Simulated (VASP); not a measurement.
# How long does r²SCAN take for Cu2C3N4H4S?

The system is a periodic cell of composition Cu2C3N4H4S. A run at the r²SCAN level (28 atoms, 9×3×5 k mesh) needed 12 min in VASP, on one NVIDIA H100 GPU and 4 MPI ranks on an AMD EPYC 7R13 (Zen 3).

Cell: 28 atoms, space group P2_1, edges of 3.670, 12.787 and 7.104 Å, angles of 90°, 93.3° and 90°, 11.89 Å³ per atom. Single points with forces, stress and field gradients, computed with VASP 6.6.1. Settings: a 9×3×5 k mesh; no spin polarisation.
- PBE-D4 (plane waves to 520 eV with PAW (C, Cu, H, N, S)): 50 min with 1 MPI rank on an Intel Xeon; gap 1.96 eV, pressure 0.3 GPa, largest force 0.322 eV/Å
- r²SCAN (plane waves to 580 eV with PAW (C, Cu, H, N, S)): 12 min on one NVIDIA H100 GPU and 4 MPI ranks on an AMD EPYC 7R13 (Zen 3); gap 2.16 eV, pressure −0.5 GPa, largest force 0.303 eV/Å

No ratio is drawn from the two times, since the runs differ in hardware and settings. The time of r²SCAN includes a first step with PBE, which took 6.2 min. A busy host probably lengthened the run of r²SCAN.

Each step of the r²SCAN run was launched with `mpirun -np 4 vasp_std > vasp.out`.

Each time is the wall time of a single run on a shared host, where other jobs can slow it. Other jobs may have used the GPU too. Gaps are read on the k mesh, which can miss the band edges. Results belong to these settings; their convergence is not shown here.
